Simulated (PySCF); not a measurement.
C2H8ClGaO: results and run times by method

C2H8ClGaO (SMILES C[O+](C)[GaH2-][Cl]) has 13 atoms, and is taken here as neutral and with spin multiplicity 1. An NMR calculation at the B3LYP/pcSseg-1 level (156 basis functions) took 23 s in PySCF, on 1 thread of an Intel Xeon Platinum 8259CL (Cascade Lake).

Neighbour distances include: Ga–Cl 2.21 Å, Ga–O 2.11 Å, C–O 1.42 Å, Ga–H 1.57 Å. NMR calculations, run with PySCF 2.14.0 (with in-house routines). Settings: pcSseg-1 (156 functions); density fitting.

Method  Mean C shielding (ppm)  Mean H shielding (ppm)  HOMO–LUMO gap (eV)  Wall time  Hardware
BLYP    111.1                   27.39                   5.70                33 s       1 thread, Intel Xeon Platinum 8259CL (Cascade Lake)
PBE     116.2                   27.22                   5.73                38 s       1 thread, Intel Xeon Platinum 8259CL (Cascade Lake)
B3LYP   116.4                   27.49                   7.44                23 s       1 thread, Intel Xeon Platinum 8259CL (Cascade Lake)
PBE0    122.3                   27.39                   7.93                14 s       1 thread, Arm Neoverse V2

At the same numerical settings on the same kind of machine, B3LYP took about 0.61 times as long as PBE. A ratio under one can come from fewer iterations or a quieter host. No ratio to PBE is drawn for PBE0, since the runs differ in hardware.

Each time is the wall time of a single run on a shared host, where other jobs can slow it. The results hold for the settings shown, and need not be converged.
